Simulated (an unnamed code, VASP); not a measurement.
# LiTaWO6 at 2 levels of theory: results, times and hardware

The system is a periodic cell of composition LiTaWO6. A run at the r²SCAN level (36 atoms, 3×3×2 k mesh) took 6.3 min in the unnamed code, on 1 thread of an Arm Neoverse N1.

Cell: 36 atoms, space group P4_122, edges of 7.444, 7.444 and 10.448 Å, angles of 90°, 16.08 Å³ per atom. Single points with forces, stress, populations and field gradients, run with the unnamed code. Settings: a 3×3×2 k mesh; no spin polarisation. Hardware for each run: 1 thread of an Arm Neoverse N1.
- PBE (plane waves to 420 eV with PAW): 3.1 min; gap 2.97 eV, pressure −2.9 GPa, largest force 0.567 eV/Å
- r²SCAN (plane waves to 500 eV with PAW): 6.3 min; gap 3.25 eV, pressure −6.7 GPa, largest force 0.791 eV/Å

No ratio is drawn from the two times, since the runs differ in settings. The forces show that the atoms are well away from equilibrium.

The cell is the same as above. Single point with forces, stress and field gradients, computed with VASP 6.6.1. Settings: plane waves to 720 eV with PAW (Li_sv, O, Ta_pv, W_sv); a 3×3×2 k mesh; no spin polarisation. r²SCAN result: gap 3.26 eV, pressure −5.8 GPa, largest force 0.652 eV/Å.

The forces show that the atoms are well away from equilibrium.

The r²SCAN (unnamed code) run was launched with `dft run input.yaml --threads 1 --pin off --max-ram 2560MiB --backend cpu --events-out ev --progress --plain --runs-dir out`.

Times are wall-clock times, each measured once on a host shared with other jobs, which makes it rough. The times of the unnamed code are those of a development build of December 2026. Gaps are read on the k mesh, which can miss the band edges. Results belong to these settings; their convergence is not shown here.
